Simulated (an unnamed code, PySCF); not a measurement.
# Si2H4OCl2 at 11 levels of theory: results, times and hardware

Si2H4OCl2 (SMILES Cl[SiH2]O[SiH2]Cl) has 9 atoms, and is taken here as neutral and with spin multiplicity 1. A run at the CCSD(T)/def2-TZVPP level (255 basis functions) finished in 89 s in the unnamed code, on 4 threads of an Intel Xeon Platinum 8488C (Sapphire Rapids).

Neighbour distances: Si–Cl 2.05 Å, Si–O 1.63 Å, Si–H 1.48 Å. Single points, computed with the unnamed code. Hardware for each run: 4 threads of an Intel Xeon Platinum 8488C (Sapphire Rapids).

| Method | Basis | Energy (hartree) | Correlation energy (hartree) | HOMO–LUMO gap (eV) | Dipole (D) | Wall time | Notes |
| --- | --- | --- | --- | --- | --- | --- | --- |
| PBE-D4 | def2-TZVPP (255 functions) | −1576.53481 | – | 6.73 | 1.22 | 2.1 s | also forces |
| r²SCAN-D4 | def2-TZVPP (255 functions) | −1577.14841 | – | 7.48 | 1.29 | 3.6 s | also forces |
| PBE0-D4 | def2-TZVPP (255 functions) | −1576.67143 | – | 9.00 | – | 3.2 s |  |
| ωB97M-V | def2-TZVPP (255 functions) | −1577.18568 | – | 13.00 | 1.29 | 9.5 s | also forces |
| ωB97X-V | def2-TZVPP (255 functions) | −1577.04354 | – | 13.48 | – | 7.0 s |  |
| B2PLYP | def2-TZVPP (255 functions) | −1576.74869 | – | – | – | 4.9 s | 21 frozen orbitals |
| MP2 | def2-QZVPP (457 functions) | −1575.33213 | −0.92679 | – | – | 17 s | 21 frozen orbitals |
| CCSD(T) | def2-TZVPP (255 functions) | −1575.29973 | −0.94285 | – | – | 89 s | 21 frozen orbitals |

With matching settings and hardware, r²SCAN-D4/def2-TZVPP took about 1.7 times as long as PBE-D4/def2-TZVPP, and ωB97M-V/def2-TZVPP about 4.5 times. No ratio to PBE-D4/def2-TZVPP is drawn for the other higher levels, since the runs differ in settings.

Neighbour distances: Si–Cl 2.05 Å, Si–O 1.63 Å, Si–H 1.48 Å. Single points, computed with PySCF 2.14.0.

| Method | Basis | Energy (hartree) | Correlation energy (hartree) | HOMO–LUMO gap (eV) | Dipole (D) | Notes |
| --- | --- | --- | --- | --- | --- | --- |
| SVWN5 | 6-311G** (146 functions) | −1571.42786 | – | 6.66 | 1.76 | also forces |
| HF | 6-311G** (146 functions) | −1574.30398 | – | 15.62 | 2.00 | also forces |
| PBE0 | 6-311G** (146 functions) | −1576.61624 | – | 9.11 | 1.81 | also forces |
| B2PLYP | def2-TZVP (203 functions) | −1576.74174 | – | – | – | 21 frozen orbitals |
| MP2 | def2-SVPD (157 functions) | −1574.42597 | −0.67897 | – | – | 21 frozen orbitals |

The CCSD(T)/def2-TZVPP run was launched with `dft run in.yaml --threads 4 --pin off --events-out ev --progress --plain --max-ram 10444MiB`.

Each time is the wall time of a single run on a host shared with other jobs, which makes it rough. The times of the unnamed code are those of a development build of December 2026. Unless noted, its times include a search for a lower state from other starts. Results belong to these settings; their convergence is not shown here.
